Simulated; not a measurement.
# AlHSO: results and run times by method

AlHSO has 4 atoms, and is taken here as neutral and with spin multiplicity 1. A run at the CCSD(T)/def2-TZVPP level (129 basis functions) took 5.5 s, on 2 threads of an Arm Neoverse V1.

Neighbour distances: Al–S 2.10 Å, S–O 1.81 Å, Al–O 1.71 Å, Al–H 1.56 Å. Single points, computed with an electronic-structure code. Settings: def2-TZVPP (129 functions). Each run used 2 threads of an Arm Neoverse V1.
- PBE-D4: 1.1 s; energy −716.11628 hartree
- r²SCAN-D4: 2.8 s; energy −716.40487 hartree
- B3LYP-D4: 1.6 s; energy −716.53755 hartree
- PBE0-D4: 1.5 s; energy −716.16057 hartree, HOMO–LUMO gap 4.63 eV
- ωB97M-V: 6.0 s; energy −716.43897 hartree
- CCSD(T) (11 frozen orbitals): 5.5 s; energy −715.45590 hartree, correlation energy −0.52259 hartree

At the same numerical settings on the same kind of machine, r²SCAN-D4 took about 2.4 times as long as PBE-D4, ωB97M-V about 5.2 times and CCSD(T) about 4.8 times.

The CCSD(T) run was launched with `dft run in.yaml --threads 2 --pin off --events-out ev --progress --plain --max-ram 4352MiB`.

Times are wall-clock times, each measured once on a shared host, where other jobs can slow it. The times of the program are those of a development build of December 2026. Unless noted, its times include a search for a lower state from other starts. The results hold for the settings shown, and need not be converged.
